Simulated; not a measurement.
How long does r²SCAN take for GeSiH2F2?

GeSiH2F2 (SMILES F[Si][GeH2][F]) has 6 atoms, and is taken here as neutral and with spin multiplicity 1. A run at the r²SCAN-D4/def2-SVP level (88 basis functions) needed 1.3 s, on 2 threads of an Intel Xeon Platinum 8488C (Sapphire Rapids). Every run below took under ten seconds.

Neighbour distances: Ge–Si 2.40 Å, Ge–F 1.80 Å, Si–F 1.63 Å, Ge–H 1.53 Å. Single points, run with an electronic-structure code. Each run used 2 threads of an Intel Xeon Platinum 8488C (Sapphire Rapids).

Method     Basis                    Energy (hartree)  HOMO–LUMO gap (eV)  Wall time  Notes
r²SCAN-D4  def2-SVP (88 functions)  −2566.77383       2.15                1.3 s      no search from other starts
HF         STO-3G (39 functions)    −2534.56622       –                   0.20 s

No cost ratio is given, since the runs differ in settings.

The r²SCAN-D4/def2-SVP run was launched with:
    dft run input.yaml --threads 2 --pin off --max-ram 4350MiB --events-out events.jsonl --progress --plain --runs-dir runs

Each time is the wall time of a single run on a shared host, where other jobs can slow it. The times of the program are those of a development build of December 2026. Unless noted, its times include a search for a lower state from other starts. Results belong to these settings; their convergence is not shown here.
